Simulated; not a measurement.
# C4H16N2O3Si2Ti at 3 levels of theory: results, times and hardware

C4H16N2O3Si2Ti has 28 atoms, and is taken here as neutral and with spin multiplicity 3, which need not be its ground state. A run at the PBE0-D4/def2-TZVP level (494 basis functions) finished in 9.6 s, on one NVIDIA H100 GPU and 2 threads of an AMD EPYC 7R13 (Zen 3). Every run below took under ten seconds.

Neighbour distances include: Ti–Si 3.22 Å, Ti–O 1.84 Å, Ti–N 1.89 to 1.90 Å, Ti–C 2.86 to 2.94 Å. Single points, run with an electronic-structure code. Settings: def2-TZVP (494 functions); unrestricted; no search from other starts; density fitting. Hardware for each run: one NVIDIA H100 GPU and 2 threads of an AMD EPYC 7R13 (Zen 3).
- PBE-D4 (started from an earlier run): 8.0 s; energy −1925.05807 hartree
- r²SCAN-D4 (started from an earlier run): 8.0 s; energy −1925.81114 hartree
- PBE0-D4: 9.6 s; energy −1925.14697 hartree

No ratio to PBE-D4 is drawn for r²SCAN-D4 or PBE0-D4, because of different settings or a start from an earlier run.

The PBE0-D4 run was launched with `dft run in.yaml --threads 2 --pin off --events-out ev --progress --plain --max-ram 31744MiB --backend cuda --devices 0, --max-vram 18GiB`.

Each time is the wall time of a single run on a shared host, where other jobs can slow it. Other jobs may have used the GPU too. The program was a development build of December 2026, and later builds may differ in speed. Results belong to these settings; their convergence is not shown here.
